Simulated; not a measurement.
# Ca2MgO3 at 4 levels of theory: results, times and hardware

The system is a crystal of composition Ca2MgO3. A run at the HSE06 level (6 atoms, 6×6×6 k mesh) finished in 38 s, on one NVIDIA H100 GPU and 2 threads of an AMD EPYC 7R13 (Zen 3). Every run below took under a minute.

Cell: 6 atoms, space group I4/mmm, edges of 7.266 Å, angles of 153.8°, 153.8° and 37.5°, 12.48 Å³ per atom. Single points with forces, stress and bands on a path, computed with an electronic-structure code. Settings: no spin polarisation.

| Method | Basis | k mesh | Gap (eV) | Pressure (GPa) | Largest force (eV/Å) | Wall time | Hardware | Notes |
| --- | --- | --- | --- | --- | --- | --- | --- | --- |
| PBE | PAW, 420 eV | 10×10×10 | 3.97 | 3.0 | 0.043 | 5.7 s | 2 threads, AMD EPYC 7R13 (Zen 3) |  |
| r²SCAN | PAW, 500 eV | 10×10×10 | 4.68 | 0.0 | 0.004 | 14 s | 2 threads, AMD EPYC 7R13 (Zen 3) | also fields on a grid |
| HSE06 | PAW, 420 eV | 6×6×6 | 5.54 | 0.0 | 0.082 | 38 s | 1 × NVIDIA H100 + 2 threads, AMD EPYC 7R13 (Zen 3) |  |
| PBE0 | PAW, 420 eV | 6×6×6 | 6.27 | −0.1 | 0.076 | 49 s | 1 × NVIDIA H100 + 2 threads, AMD EPYC 7R13 (Zen 3) |  |

No ratio to PBE is drawn for r²SCAN, HSE06 or PBE0, since the runs differ in hardware or settings.

Starting cell: 6 atoms, space group I4/mmm, edges of 7.329 Å, angles of 153.8°, 153.8° and 37.4°, 12.81 Å³ per atom. Relaxation of cell and atoms, run with an electronic-structure code. Settings: plane waves to 500 eV with PAW; a 10×10×10 k mesh; no spin polarisation. r²SCAN took 38 s on 2 threads of an AMD EPYC 7R13 (Zen 3). Result: relaxed volume 12.48 Å³/atom, gap 4.68 eV.

The r²SCAN (relaxation) run was launched with `dft run input.yaml --threads 2 --pin off --max-ram 20275MiB --backend cpu --events-out ev --progress --plain --runs-dir out`.

Times are wall-clock times, each measured once on a host shared with other jobs, which makes it rough. Other jobs may have used the GPU too. The times of the program are those of a development build of December 2026. Gaps are read on the k mesh, which can miss the band edges. The results hold for the settings shown, and need not be converged.
